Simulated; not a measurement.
# The cost of calculations on CHBrGaI

CHBrGaI has 5 atoms, and is taken here with a charge of +1 and with spin multiplicity 2. A run at the CCSD(T)/def2-SVP level (109 basis functions) finished in 74 s, on 2 threads of an Arm Neoverse V1.

Neighbour distances: Ga–I 3.20 Å, C–I 2.08 Å, C–Br 1.87 Å, C–H 1.09 Å. Single points, run with an electronic-structure code. Settings: unrestricted; core potential. Each one ran with 2 threads of an Arm Neoverse V1.

| Method | Basis | Energy (hartree) | Correlation energy (hartree) | Wall time | Notes |
| --- | --- | --- | --- | --- | --- |
| MP2 | def2-TZVPP (191 functions) | −4831.61680 | −1.09455 | 18 s | 23 frozen orbitals |
| CCSD(T) | def2-SVP (109 functions) | −4830.57932 | −0.68125 | 74 s | 23 frozen orbitals |

No ratio is drawn from the two times, since the runs differ in settings.

Another geometry was used too. Neighbour distances: Ga–I 3.21 Å, C–I 2.08 Å, C–Br 1.86 Å, C–H 1.08 Å. Single point, run with an electronic-structure code. Settings: def2-SVP (109 functions); unrestricted; no search from other starts; core potential. r²SCAN-D4 took 6.0 s on 2 threads of an Arm Neoverse V1. Result: energy −4834.60064 hartree.

The CCSD(T)/def2-SVP run was launched with `dft run input.yaml --threads 2 --pin off --max-ram 4350MiB --events-out events.jsonl --progress --plain --runs-dir runs`.

Each time is the wall time of a single run on a host shared with other jobs, which makes it rough. The program was a development build of December 2026, and later builds may differ in speed. Unless noted, its times include a search for a lower state from other starts. The results hold for the settings shown, and need not be converged.
